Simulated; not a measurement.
# Ca8O8 at 2 levels of theory: results, times and hardware

Ca8O8 has 16 atoms, and is taken here with a charge of +1 and with spin multiplicity 2. A geometry optimisation at the r²SCAN-D4/def2-SVP level (304 basis functions) needed 12 min, on 4 threads of an Arm Neoverse V2.

Neighbour distances at the start: Ca–Ca 3.10 to 4.28 Å, Ca–O 2.05 to 2.31 Å. Geometry optimisation, run with an electronic-structure code. Settings: def2-SVP (304 functions); unrestricted; no search from other starts. r²SCAN-D4 took 12 min on 4 threads of an Arm Neoverse V2. Result: energy −6021.63116 hartree.

The geometry is the same as at the start above. Single point with forces, run with an electronic-structure code. Settings: def2-mTZVPP (416 functions); restricted open-shell; no search from other starts; scalar-relativistic. PBEsol took 97 s on 4 threads of an Arm Neoverse V2. Result: energy −6032.62334 hartree.

The r²SCAN-D4/def2-SVP run was launched with `dft run in.yaml --threads 4 --pin off --events-out ev --progress --plain --max-ram 6963MiB`.

Times are wall-clock times, each measured once on a host shared with other jobs, which makes it rough. The times of the program are those of a development build of December 2026. The results hold for the settings shown, and need not be converged.
